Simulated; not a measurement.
# C5H6N2Si at 2 levels of theory: results, times and hardware

C5H6N2Si (SMILES C#Cc1cc([SiH3])n[nH]1) has 14 atoms, and is taken here as neutral and with spin multiplicity 1. A run at the r²SCAN-D4/def2-SVP level (146 basis functions) needed 4.5 s, on 2 threads of an Intel Xeon at 2.5 GHz (Skylake/Cascade Lake). Every run below took under ten seconds.

Neighbour distances include: Si–C 1.87 Å, N–N 1.33 Å, C–N 1.33 to 1.36 Å, C–C 1.20 to 1.41 Å. Single points, computed with an electronic-structure code. Each one ran with 2 threads of an Intel Xeon at 2.5 GHz (Skylake/Cascade Lake).

| Method | Basis | Energy (hartree) | HOMO–LUMO gap (eV) | Wall time | Notes |
| --- | --- | --- | --- | --- | --- |
| r²SCAN-D4 | def2-SVP (146 functions) | −592.52993 | 4.60 | 4.5 s | no search from other starts |
| HF | STO-3G (50 functions) | −583.48961 | – | 0.98 s |  |

No ratio is drawn from the two times, since the runs differ in settings.

The r²SCAN-D4/def2-SVP run was launched with `dft run input.yaml --threads 2 --pin off --max-ram 5220MiB --events-out events.jsonl --progress --plain --runs-dir runs`.

Times are wall-clock times, each measured once on a shared host, where other jobs can slow it. The times of the program are those of a development build of December 2026. Unless noted, its times include a search for a lower state from other starts. The results hold for the settings shown, and need not be converged.
